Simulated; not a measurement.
# Timings for C2H6BFOSi: PBE, CCSD(T) and more

C2H6BFOSi has 12 atoms, and is taken here as neutral and with spin multiplicity 1. A run at the CCSD(T)/def2-TZVPP level (281 basis functions) needed 5.5 min, on 4 threads of an Arm Neoverse V1.

Neighbour distances include: Si–O 1.85 Å, Si–C 1.86 to 2.25 Å, B–Si 2.01 Å, C–F 1.30 Å. Single points, computed with an electronic-structure code. Hardware for each run: 4 threads of an Arm Neoverse V1.

| Method | Basis | Energy (hartree) | Correlation energy (hartree) | HOMO–LUMO gap (eV) | Dipole (D) | Wall time | Notes |
| --- | --- | --- | --- | --- | --- | --- | --- |
| PBE-D4 | def2-TZVPP (281 functions) | −568.90318 | – | 3.83 | 2.14 | 3.2 s | also forces |
| r²SCAN-D4 | def2-TZVPP (281 functions) | −569.19856 | – | 4.27 | 2.15 | 6.5 s | also forces |
| PBE0-D4 | def2-TZVPP (281 functions) | −568.94185 | – | 6.03 | – | 3.8 s |  |
| ωB97M-V | def2-TZVPP (281 functions) | −569.24339 | – | 10.40 | 2.14 | 15 s | also forces |
| ωB97X-V | def2-TZVPP (281 functions) | −569.22945 | – | 10.65 | – | 10 s |  |
| B2PLYP | def2-TZVPP (281 functions) | −569.03712 | – | – | – | 7.5 s | 10 frozen orbitals |
| MP2 | def2-QZVPP (535 functions) | −568.40675 | −1.12011 | – | – | 32 s | 10 frozen orbitals |
| CCSD(T) | def2-TZVPP (281 functions) | −568.39026 | −1.12493 | – | – | 5.5 min | 10 frozen orbitals |

On like hardware and at like settings, r²SCAN-D4/def2-TZVPP took about 2.0 times as long as PBE-D4/def2-TZVPP, and ωB97M-V/def2-TZVPP about 4.5 times. No ratio to PBE-D4/def2-TZVPP is drawn for the other higher levels, since the runs differ in settings.

The CCSD(T)/def2-TZVPP run was launched with `dft run in.yaml --threads 4 --pin off --events-out ev --progress --plain --max-ram 10444MiB`.

Each time is the wall time of a single run on a shared host, where other jobs can slow it. The program was a development build of December 2026, and later builds may differ in speed. Unless noted, its times include a search for a lower state from other starts. Results belong to these settings; their convergence is not shown here.
